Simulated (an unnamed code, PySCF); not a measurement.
# C3H5F3Si at 13 levels of theory: results, times and hardware

C3H5F3Si (SMILES C=CC[Si](F)(F)F) has 12 atoms, and is taken here as neutral and with spin multiplicity 1. A run at the CCSD(T)/def2-TZVPP level (298 basis functions) finished in 16 min in the unnamed code, on 4 threads of an Arm Neoverse V2.

Neighbour distances: Si–F 1.58 Å, Si–C 1.84 Å, C–C 1.33 to 1.50 Å, C–H 1.08 to 1.10 Å. Single points, run with the unnamed code. Hardware for each run: 4 threads of an Arm Neoverse V2.

| Method | Basis | Energy (hartree) | Correlation energy (hartree) | HOMO–LUMO gap (eV) | Dipole (D) | Wall time | Notes |
| --- | --- | --- | --- | --- | --- | --- | --- |
| BLYP-D4 | def2-TZVPP (298 functions) | −706.68206 | – | 5.37 | – | 2.4 s |  |
| revPBE-D4 | def2-TZVPP (298 functions) | −706.56208 | – | 5.42 | – | 2.4 s |  |
| B97M-V | def2-TZVPP (298 functions) | −706.56949 | – | 5.89 | – | 12 s |  |
| r²SCAN-D4 | def2-TZVPP (298 functions) | −706.53025 | – | 5.83 | 2.11 | 6.0 s | also forces |
| HSE06-D4 | def2-TZVPP (298 functions) | −706.17308 | – | 6.75 | – | 3.9 s |  |
| PBE0-D4 | def2-TZVPP (298 functions) | −706.19905 | – | 7.54 | – | 3.9 s |  |
| r²SCAN0-D4 | def2-TZVPP (298 functions) | −706.47695 | – | 7.81 | – | 6.0 s |  |
| PBE-QIDH | def2-TZVPP (298 functions) | −706.06127 | – | – | – | 7.5 s | 11 frozen orbitals |
| MP2 | def2-QZVPP (562 functions) | −705.66578 | −1.46435 | – | – | 31 s | 11 frozen orbitals |
| RPA@PBE | def2-TZVPP (298 functions) | −706.19028 | −2.09889 | – | – | 7.0 s | 11 frozen orbitals |
| CCSD(T) | def2-TZVPP (298 functions) | −705.60053 | −1.42852 | – | – | 16 min | 11 frozen orbitals |

On like hardware and at like settings, PBE-QIDH/def2-TZVPP took about 3.2 times as long as BLYP-D4/def2-TZVPP, RPA@PBE/def2-TZVPP about 3.0 times and CCSD(T)/def2-TZVPP about 410 times. No ratio to BLYP-D4/def2-TZVPP is drawn for r²SCAN-D4/def2-TZVPP or MP2/def2-QZVPP, since the runs differ in settings.

Another geometry was used too. Neighbour distances: Si–F 1.60 Å, Si–C 1.84 Å, C–C 1.33 to 1.50 Å, C–H 1.09 to 1.10 Å. NMR calculations, run with PySCF 2.14.0 (with in-house routines). Settings: pcSseg-1 (151 functions); density fitting. Each one ran with 1 thread of an Arm Neoverse N1.

| Method | Mean C shielding (ppm) | Mean H shielding (ppm) | HOMO–LUMO gap (eV) |
| --- | --- | --- | --- |
| LDA | 82.5 | 26.63 | 5.33 |
| PBE0 | 90.5 | 27.16 | 7.56 |

The CCSD(T)/def2-TZVPP run was launched with `dft run in.yaml --threads 4 --pin off --events-out ev --progress --plain --max-ram 11315MiB`.

Times are wall-clock times, each measured once on a shared host, where other jobs can slow it. The times of the unnamed code are those of a development build of December 2026. Unless noted, its times include a search for a lower state from other starts. Results belong to these settings; their convergence is not shown here.
